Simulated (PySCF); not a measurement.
# C7H5ClO at 2 levels of theory: results, times and hardware

C7H5ClO (SMILES ClCC#Cc1ccoc1) has 14 atoms, and is taken here as neutral and with spin multiplicity 1. An NMR calculation at the PBE0/pcSseg-1 level (185 basis functions) took 24 s in PySCF, on 1 thread of an Arm Neoverse V2. Every run below took under a minute.

Neighbour distances: C–Cl 1.81 Å, C–O 1.34 Å, C–C 1.20 to 1.44 Å, C–H 1.07 to 1.09 Å. NMR calculations, computed with PySCF 2.14.0 (with in-house routines). Settings: density fitting. Each run used 1 thread of an Arm Neoverse V2.
- BHandHLYP (3-21G, 95 functions): 7.1 s; mean C shielding 113.1 ppm, mean H shielding 27.30 ppm, HOMO–LUMO gap 7.96 eV
- PBE0 (pcSseg-1, 185 functions; also field gradients): 24 s; mean C shielding 78.1 ppm, mean H shielding 25.48 ppm, HOMO–LUMO gap 5.85 eV

No cost ratio is given, since the runs differ in settings.

Each time is the wall time of a single run on a host shared with other jobs, which makes it rough. The results hold for the settings shown, and need not be converged.
